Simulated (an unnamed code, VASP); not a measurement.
# Timings for FePd2Te2: r²SCAN

The system is a crystal of composition FePd2Te2. A relaxation at fixed volume at the r²SCAN level (10 atoms, 6×8×6 k mesh) needed 7.1 min in the unnamed code, on 8 threads of an Intel Xeon 6975P-C (Granite Rapids).

Starting cell: 10 atoms, space group P2_1/m, edges of 7.565, 3.980 and 7.886 Å, angles of 90°, 118° and 90°, 20.97 Å³ per atom. Relaxation at fixed volume, computed with the unnamed code. Further output: populations. Settings: plane waves to 500 eV with PAW; a 6×8×6 k mesh; spin-polarised. r²SCAN took 7.1 min on 8 threads of an Intel Xeon 6975P-C (Granite Rapids). Result: no gap, net moment 6.23 μB.

The cell is the same as at the start above. Single point with forces, stress, populations and fields on a grid, computed with VASP 6.6.1. Settings: plane waves to 600 eV with PAW (Fe, Pd, Te); a 4×6×4 k mesh; spin-polarised; PBE. Result: no gap, pressure −0.2 GPa, largest force 0.021 eV/Å, net moment 5.66 μB.

The r²SCAN run was launched with `dft run input.yaml --threads 8 --pin off --max-ram 22528MiB --backend cpu --events-out ev --progress --plain --runs-dir out`.

Times are wall-clock times, each measured once on a shared host, where other jobs can slow it. The unnamed code was a development build of December 2026, and later builds may differ in speed. With spin, its times can include a search for a lower state. The results hold for the settings shown, and need not be converged.
